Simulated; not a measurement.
# How long does HSE06 take for B32P31H?

The system is a supercell of composition B32P31H with a charge of +1 per cell. A run at the HSE06 level (64 atoms, 1×1×1 shifted k mesh) finished in 3.3 min, on 7 threads of an Arm Neoverse V2. Every run below took under five minutes.

Starting cell: 64 atoms, edges of 9.040 Å, angles of 90°, 11.54 Å³ per atom. Relaxation of the atoms, computed with an electronic-structure code. Further output: populations. Settings: plane waves to 420 eV with PAW; a 1×1×1 shifted k mesh; spin-polarised; symmetry off. PBEsol took 66 s on 7 threads of an Arm Neoverse V2. Result: gap 0.38 eV, net moment 1.00 μB.

Cell: 64 atoms, edges of 9.040 Å, angles of 90°, 11.54 Å³ per atom. Its atoms' positions may differ from those above. Single point with forces, populations and analysis of states, computed with an electronic-structure code. Settings: plane waves to 420 eV with PAW; a 1×1×1 shifted k mesh; spin-polarised; symmetry off. HSE06 took 3.3 min on 7 threads of an Arm Neoverse V2. Result: largest force 0.386 eV/Å.

At one k point in this cell, the results of HSE06 may be off.

The HSE06 run was launched with `dft run in.yaml --threads 7 --pin off --max-ram 13300MiB --runs-dir r --events-out ev --progress --plain`.

Each time is the wall time of a single run on a shared host, where other jobs can slow it. The program was a development build of December 2026, and later builds may differ in speed. With spin, its times can include a search for a lower state. Gaps lie between the cell's highest filled and lowest empty level on the k mesh. Results belong to these settings; their convergence is not shown here.
